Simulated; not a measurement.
# Timings for Mg11MnS11Br2: PBE, B2PLYP and more

Mg11MnS11Br2 has 25 atoms, and is taken here as neutral and with spin multiplicity 6, which need not be its ground state. A run at the B2PLYP/def2-SVP level (491 basis functions) took 36 s, on one NVIDIA H100 GPU and 2 threads of an AMD EPYC 7R13 (Zen 3), building on an earlier run. Every run below took under a minute.

Neighbour distances include: Mg–Br 2.52 to 2.69 Å, Mn–S 2.41 to 2.47 Å, Mg–Mn 3.03 to 3.43 Å, Mg–S 2.32 to 3.01 Å. Single points, computed with an electronic-structure code. Settings: unrestricted; no search from other starts. Hardware for each run: one NVIDIA H100 GPU and 2 threads of an AMD EPYC 7R13 (Zen 3).

| Method | Basis | Energy (hartree) | Dipole (D) | Wall time | Notes |
| --- | --- | --- | --- | --- | --- |
| PBE-D4 | def2-SVP (491 functions) | −12874.88693 | 5.53 | 30 s | density fitting; started from an earlier run; also forces |
| r²SCAN-D4 | def2-SVP (491 functions) | −12878.58470 | 6.20 | 31 s | density fitting; started from an earlier run; also forces |
| HF | 6-31G (367 functions) | −12863.39639 | – | 21 s |  |
| CAM-B3LYP-D4 | def2-SVP (491 functions) | −12879.52173 | – | 34 s | density fitting; started from an earlier run |
| HSE06-D4 | def2-SVP (491 functions) | −12875.55080 | – | 28 s | density fitting; started from an earlier run |
| PBE0-D4 | def2-SVP (491 functions) | −12875.69018 | – | 31 s | density fitting; started from an earlier run |
| B2PLYP | def2-SVP (491 functions) | −12875.24729 | – | 36 s | 89 frozen orbitals; density fitting; started from an earlier run |

No ratio to PBE-D4/def2-SVP is drawn for the higher levels, because of different settings or a start from an earlier run. A busy host probably lengthened several of these runs.

The B2PLYP/def2-SVP run was launched with `dft run in.yaml --threads 2 --pin off --events-out ev --progress --plain --max-ram 32768MiB --backend cuda --devices 0, --max-vram 18GiB`.

Each time is the wall time of a single run on a host shared with other jobs, which makes it rough. Other jobs may have used the GPU too. The program was a development build of December 2026, and later builds may differ in speed. Results belong to these settings; their convergence is not shown here.
